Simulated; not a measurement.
What PBEsol and HSE06 cost for Al32As33

The system is a supercell of composition Al32As33 with a charge of +1 per cell. A run at the HSE06 level (65 atoms, 1×1×1 shifted k mesh) finished in 23 s, on one NVIDIA GB200 GPU and 8 threads of an Arm Neoverse V2. Every run below took under a minute.

Cell: 65 atoms, edges of 11.348 Å, angles of 90°, 22.48 Å³ per atom. Single point with forces, populations and analysis of states, run with an electronic-structure code. Settings: plane waves to 420 eV with PAW; a 1×1×1 shifted k mesh; no spin polarisation; symmetry off. HSE06 took 23 s on one NVIDIA GB200 GPU and 8 threads of an Arm Neoverse V2. Result: gap 1.85 eV, largest force 0.326 eV/Å.

Starting cell: 65 atoms, edges of 11.348 Å, angles of 90°, 22.48 Å³ per atom. Its atoms' positions may differ from those above. Relaxation of the atoms, run with an electronic-structure code. Further output: populations. Settings: plane waves to 420 eV with PAW; a 1×1×1 shifted k mesh; no spin polarisation; symmetry off. PBEsol took 10 s on one NVIDIA GB200 GPU and 8 threads of an Arm Neoverse V2. Result: gap 1.22 eV.

The HSE06 run was launched with:
    dft run in.yaml --threads 8 --pin off --max-ram 118750MiB --runs-dir r --events-out ev --progress --plain --backend cuda --devices 0, --max-vram 170GiB

Times are wall-clock times, each measured once on a host shared with other jobs, which makes it rough. Other jobs may have used the GPU too. The program was a development build of December 2026, and later builds may differ in speed. Gaps lie between the cell's highest filled and lowest empty level on the k mesh. Results belong to these settings; their convergence is not shown here.
